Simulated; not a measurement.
# What PBE and r²SCAN cost for YSi3

The system is a crystal of composition YSi3. A relaxation of cell and atoms at the r²SCAN level (16 atoms, 8×8×8 k mesh) needed 13 min, on 1 thread of an Arm Neoverse V1.

Starting cell: 16 atoms, space group I4/mmm, edges of 7.457 Å, angles of 122°, 122° and 86.6°, 17.75 Å³ per atom. Relaxations of cell and atoms, computed with an electronic-structure code. Settings: an 8×8×8 k mesh; no spin polarisation.

| Method | Basis | Relaxed volume (Å³/atom) | Gap (eV) | Wall time | Hardware |
| --- | --- | --- | --- | --- | --- |
| PBE | PAW, 420 eV | 17.69 | none | 4.5 min | 1 thread, AMD EPYC 7B13 (Zen 3) |
| r²SCAN | PAW, 500 eV | 17.65 | none | 13 min | 1 thread, Arm Neoverse V1 |

No cost ratio is given, since the runs differ in hardware and settings.

The r²SCAN run was launched with `dft run input.yaml --threads 1 --pin off --max-ram 3072MiB --backend cpu --events-out ev --progress --plain --runs-dir out`.

Each time is the wall time of a single run on a host shared with other jobs, which makes it rough. The program was a development build of December 2026, and later builds may differ in speed. Results belong to these settings; their convergence is not shown here.
